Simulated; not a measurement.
# The cost of calculations on CH4GaNaSi

CH4GaNaSi has 8 atoms, and is taken here as neutral and with spin multiplicity 1. A run at the r²SCAN-D4/def2-SVP level (99 basis functions) needed 2.4 s, on 2 threads of an Arm Neoverse V2. Every run below took under ten seconds.

Neighbour distances include: Na–Ga 3.50 Å, Na–Si 2.91 Å, Si–C 1.77 Å, Na–H 1.67 to 2.42 Å. Single points, computed with an electronic-structure code. Each run used 2 threads of an Arm Neoverse V2.
- r²SCAN-D4 (def2-SVP, 99 functions; no search from other starts): 2.4 s; energy −2416.49050 hartree
- HF (STO-3G, 45 functions): 0.76 s; energy −2385.68727 hartree

No ratio is drawn from the two times, since the runs differ in settings.

The r²SCAN-D4/def2-SVP run was launched with `dft run input.yaml --threads 2 --pin off --max-ram 4350MiB --events-out events.jsonl --progress --plain --runs-dir runs`.

Times are wall-clock times, each measured once on a host shared with other jobs, which makes it rough. The program was a development build of December 2026, and later builds may differ in speed. Unless noted, its times include a search for a lower state from other starts. Results belong to these settings; their convergence is not shown here.
